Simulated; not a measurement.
# SiH2Br: results and run times by method

SiH2Br (SMILES [SiH2+]Br) has 4 atoms, and is taken here with a charge of +1 and with spin multiplicity 1. A run at the CCSD(T)/def2-TZVPP level (118 basis functions) needed 2.7 s, on 2 threads of an Intel Xeon Platinum 8488C (Sapphire Rapids). Every run below took under ten seconds.

Neighbour distances: Si–Br 2.10 Å, Si–H 1.47 Å. Single points, run with an electronic-structure code. Settings: def2-TZVPP (118 functions). Each run used 2 threads of an Intel Xeon Platinum 8488C (Sapphire Rapids).

| Method | Energy (hartree) | Correlation energy (hartree) | HOMO–LUMO gap (eV) | Wall time | Notes |
| --- | --- | --- | --- | --- | --- |
| PBE-D4 | −2864.02295 | – | – | 0.65 s |  |
| r²SCAN-D4 | −2864.51567 | – | – | 1.2 s |  |
| B3LYP-D4 | −2864.61425 | – | – | 0.80 s |  |
| PBE0-D4 | −2864.13925 | – | 5.68 | 0.85 s |  |
| ωB97M-V | −2864.39089 | – | – | 2.5 s |  |
| CCSD(T) | −2862.66183 | −0.40744 | – | 2.7 s | 14 frozen orbitals |

At the same numerical settings on the same kind of machine, ωB97M-V took about 2.1 times as long as r²SCAN-D4, and CCSD(T) about 2.3 times. No ratio to r²SCAN-D4 is drawn for B3LYP-D4 or PBE0-D4, because of a very short run.

The CCSD(T) run was launched with `dft run in.yaml --threads 2 --pin off --events-out ev --progress --plain --max-ram 4352MiB`.

Times are wall-clock times, each measured once on a host shared with other jobs, which makes it rough. The times of the program are those of a development build of December 2026. Unless noted, its times include a search for a lower state from other starts. The results hold for the settings shown, and need not be converged.
